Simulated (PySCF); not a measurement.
# What WP04 and PBE0 cost for C6H4BrNO2

C6H4BrNO2 (SMILES O=[N+]([O-])c1ccccc1Br) has 14 atoms, and is taken here as neutral and with spin multiplicity 1. An NMR calculation at the PBE0/pcSseg-1 level (214 basis functions) took 38 s in PySCF, on 1 thread of an Arm Neoverse V1.

Neighbour distances include: C–Br 1.88 Å, N–O 1.21 Å, C–N 1.47 Å, C–C 1.39 to 1.40 Å. NMR calculations, run with PySCF 2.14.0 (with in-house routines). Settings: pcSseg-1 (214 functions); density fitting; continuum solvent, chloroform. Each run used 1 thread of an Arm Neoverse V1.

| Method | Mean C shielding (ppm) | Mean H shielding (ppm) | HOMO–LUMO gap (eV) | Wall time |
| --- | --- | --- | --- | --- |
| PBE0 | 43.8 | 23.27 | 5.07 | 38 s |
| WP04 | 30.4 | 23.88 | 3.82 | 37 s |
| ωB97X-D | 42.9 | 23.35 | 8.54 | 51 s |

Times are wall-clock times, each measured once on a host shared with other jobs, which makes it rough. Results belong to these settings; their convergence is not shown here.
